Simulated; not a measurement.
# C5H6CuNO at 11 levels of theory: results, times and hardware

C5H6CuNO (SMILES [OH][Cu-][n+]1ccccc1) has 14 atoms, and is taken here as neutral and with spin multiplicity 1. A run at the CCSD(T)/def2-TZVPP level (365 basis functions) needed 31 s, on one NVIDIA H100 GPU and 2 threads of an AMD EPYC 7R13 (Zen 3).

Neighbour distances include: Cu–O 1.78 Å, Cu–N 1.88 Å, C–N 1.34 Å, C–C 1.38 Å. Single points, computed with an electronic-structure code. Each one ran with one NVIDIA H100 GPU and 2 threads of an AMD EPYC 7R13 (Zen 3).

| Method | Basis | Energy (hartree) | Correlation energy (hartree) | HOMO–LUMO gap (eV) | Dipole (D) | Wall time | Notes |
| --- | --- | --- | --- | --- | --- | --- | --- |
| BLYP-D4 | def2-TZVPP (365 functions) | −1964.84193 | – | 1.70 | – | 3.2 s |  |
| revPBE-D4 | def2-TZVPP (365 functions) | −1964.66674 | – | 1.67 | – | 2.8 s |  |
| B97M-V | def2-TZVPP (365 functions) | −1964.45310 | – | 1.97 | – | 6.5 s |  |
| r²SCAN-D4 | def2-TZVPP (365 functions) | −1964.62737 | – | 1.90 | 7.53 | 4.3 s | also forces |
| BHLYP-D4 | def2-TZVPP (365 functions) | −1964.56317 | – | 5.99 | – | 3.4 s |  |
| HSE06-D4 | def2-TZVPP (365 functions) | −1964.17466 | – | 2.88 | – | 4.7 s |  |
| PBE0-D4 | def2-TZVPP (365 functions) | −1964.19541 | – | 3.65 | – | 4.4 s |  |
| PBE-QIDH | def2-TZVPP (365 functions) | −1963.87648 | – | – | – | 7.0 s | 16 frozen orbitals |
| MP2 | def2-QZVPP (679 functions) | −1963.16584 | −1.89698 | – | – | 7.5 s | 16 frozen orbitals |
| RPA@PBE | def2-TZVPP (365 functions) | −1963.67624 | −2.58961 | – | – | 15 s | 16 frozen orbitals |
| CCSD(T) | def2-TZVPP (365 functions) | −1963.01737 | −1.80365 | – | – | 31 s | 16 frozen orbitals |

No ratio to BLYP-D4/def2-TZVPP is drawn for the higher levels, because of different settings or a GPU on a shared host.

The CCSD(T)/def2-TZVPP run was launched with `dft run in.yaml --threads 2 --pin off --events-out ev --progress --plain --max-ram 22528MiB --backend cuda --devices 0, --max-vram 18GiB`.

Times are wall-clock times, each measured once on a shared host, where other jobs can slow it. Other jobs may have used the GPU too. The program was a development build of December 2026, and later builds may differ in speed. Unless noted, its times include a search for a lower state from other starts. Results belong to these settings; their convergence is not shown here.
